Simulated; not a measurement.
# Timings for TeO2: PBE, HSE06 and more

The system is a crystal of composition TeO2. A run at the HSE06 level (12 atoms, 4×4×2 k mesh) took 56 s, on one NVIDIA H100 GPU and 2 threads of an AMD EPYC 7R13 (Zen 3). Every run below took under a minute.

Cell: 12 atoms, space group Pnma, edges of 5.366, 3.901 and 8.109 Å, angles of 90°, 14.15 Å³ per atom. Single points with forces, stress and bands on a path, run with an electronic-structure code. Settings: no spin polarisation. Each one ran with one NVIDIA H100 GPU and 2 threads of an AMD EPYC 7R13 (Zen 3).
- PBE (plane waves to 420 eV with PAW; 6×6×4 mesh; also fields on a grid): 7.2 s; gap 3.02 eV, pressure 6.9 GPa, largest force 0.700 eV/Å
- r²SCAN (plane waves to 500 eV with PAW; 6×6×4 mesh): 4.7 s; gap 3.46 eV, pressure 1.3 GPa, largest force 0.076 eV/Å
- HSE06 (plane waves to 420 eV with PAW; 4×4×2 mesh; also fields on a grid): 56 s; gap 4.41 eV, pressure −0.8 GPa, largest force 0.624 eV/Å
- PBE0 (plane waves to 420 eV with PAW; 4×4×2 mesh; also fields on a grid): 49 s; gap 5.14 eV, pressure −0.9 GPa, largest force 0.622 eV/Å

No ratio to PBE is drawn for r²SCAN, HSE06 or PBE0, since the runs differ in settings.

Starting cell: 12 atoms, space group Pnma, edges of 5.451, 3.921 and 8.090 Å, angles of 90°, 14.41 Å³ per atom. Relaxation of cell and atoms, run with an electronic-structure code. Further output: fields on a grid. Settings: plane waves to 500 eV with PAW; a 4×6×4 k mesh; no spin polarisation. r²SCAN+rVV10 took 28 s on one NVIDIA H100 GPU and 2 threads of an AMD EPYC 7R13 (Zen 3). Result: relaxed volume 14.15 Å³/atom, gap 3.44 eV.

Times are wall-clock times, each measured once on a shared host, where other jobs can slow it. Other jobs may have used the GPU too. The times of the program are those of a development build of December 2026. Gaps are read on the k mesh, which can miss the band edges. The results hold for the settings shown, and need not be converged.
